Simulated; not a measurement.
# C2H5CaClSi at 2 levels of theory: results, times and hardware

C2H5CaClSi (SMILES [Cl][Ca][SiH]1CC1) has 10 atoms, and is taken here as neutral and with spin multiplicity 1. A run at the r²SCAN-D4/def2-SVP level (113 basis functions) needed 2.4 s, on 2 threads of an Arm Neoverse V2. Every run below took under ten seconds.

Neighbour distances include: Ca–Cl 2.38 Å, Ca–Si 2.68 Å, Si–C 1.90 to 1.91 Å, C–C 1.52 Å. Single points, run with an electronic-structure code. Each run used 2 threads of an Arm Neoverse V2.
- r²SCAN-D4 (def2-SVP, 113 functions; no search from other starts): 2.4 s; energy −1506.02829 hartree
- HF (STO-3G, 46 functions): 0.18 s; energy −1487.87574 hartree

No cost ratio is given, since the runs differ in settings.

The r²SCAN-D4/def2-SVP run was launched with `dft run input.yaml --threads 2 --pin off --max-ram 4350MiB --events-out events.jsonl --progress --plain --runs-dir runs`.

Times are wall-clock times, each measured once on a host shared with other jobs, which makes it rough. The times of the program are those of a development build of December 2026. Unless noted, its times include a search for a lower state from other starts. The results hold for the settings shown, and need not be converged.
